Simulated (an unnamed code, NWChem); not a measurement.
# Timings for CH9GeNSi: PBE, CCSD(T) and more

CH9GeNSi (SMILES [SiH3]N[CH2][GeH3]) has 13 atoms, and is taken here as neutral and with spin multiplicity 1. A run at the CCSD(T)/def2-TZVPP level (278 basis functions) finished in 5.3 min in the unnamed code, on 4 threads of an Arm Neoverse V1.

Neighbour distances include: Ge–C 1.97 Å, Si–N 1.72 Å, C–N 1.45 Å, Ge–H 1.54 Å. Single points, computed with the unnamed code. Each run used 4 threads of an Arm Neoverse V1.

| Method | Basis | Energy (hartree) | Correlation energy (hartree) | HOMO–LUMO gap (eV) | Dipole (D) | Wall time | Notes |
| --- | --- | --- | --- | --- | --- | --- | --- |
| PBE-D4 | def2-TZVPP (278 functions) | −2464.21248 | – | 4.87 | 0.75 | 3.4 s | also forces |
| r²SCAN-D4 | def2-TZVPP (278 functions) | −2464.71558 | – | 5.57 | 0.77 | 7.0 s | also forces |
| PBE0-D4 | def2-TZVPP (278 functions) | −2464.31325 | – | 6.98 | – | 4.4 s |  |
| ωB97M-V | def2-TZVPP (278 functions) | −2464.60739 | – | 10.83 | 0.79 | 16 s | also forces |
| ωB97X-V | def2-TZVPP (278 functions) | −2464.54759 | – | 11.27 | – | 11 s |  |
| B2PLYP | def2-TZVPP (278 functions) | −2464.23117 | – | – | – | 7.5 s | 16 frozen orbitals |
| MP2 | def2-QZVPP (543 functions) | −2463.04429 | −1.08363 | – | – | 38 s | 16 frozen orbitals |
| CCSD(T) | def2-TZVPP (278 functions) | −2462.76874 | −0.86438 | – | – | 5.3 min | 16 frozen orbitals |

With matching settings and hardware, r²SCAN-D4/def2-TZVPP took about 2.1 times as long as PBE-D4/def2-TZVPP, and ωB97M-V/def2-TZVPP about 4.8 times. No ratio to PBE-D4/def2-TZVPP is drawn for the other higher levels, since the runs differ in settings.

Neighbour distances include: Ge–C 1.97 Å, Si–N 1.72 Å, C–N 1.45 Å, Ge–H 1.54 Å. Single points with forces, run with NWChem 7.3.0.

| Method | Basis | Energy (hartree) | Correlation energy (hartree) | HOMO–LUMO gap (eV) | Dipole (D) | Hardware | Notes |
| --- | --- | --- | --- | --- | --- | --- | --- |
| HF | 3-21G (71 functions) | −2449.74035 | – | 13.93 | 0.91 | 1 thread, Intel Xeon 6975P-C (Granite Rapids) |  |
| B3LYP | 6-31G* (102 functions) | −2464.52223 | – | 6.78 | 0.82 | 1 thread, Intel Xeon 6975P-C (Granite Rapids) | Cartesian functions |
| MP2 | 3-21G (71 functions) | −2450.04975 | −0.30939 | – | – | 1 thread, AMD EPYC 7R13 (Zen 3) | 16 frozen orbitals |

No ratio to HF/3-21G is drawn for B3LYP/6-31G* or MP2/3-21G, since the runs differ in hardware or settings.

The CCSD(T)/def2-TZVPP run was launched with `dft run in.yaml --threads 4 --pin off --events-out ev --progress --plain --max-ram 10444MiB`.

Each time is the wall time of a single run on a host shared with other jobs, which makes it rough. The unnamed code was a development build of December 2026, and later builds may differ in speed. Unless noted, its times include a search for a lower state from other starts. Results belong to these settings; their convergence is not shown here.
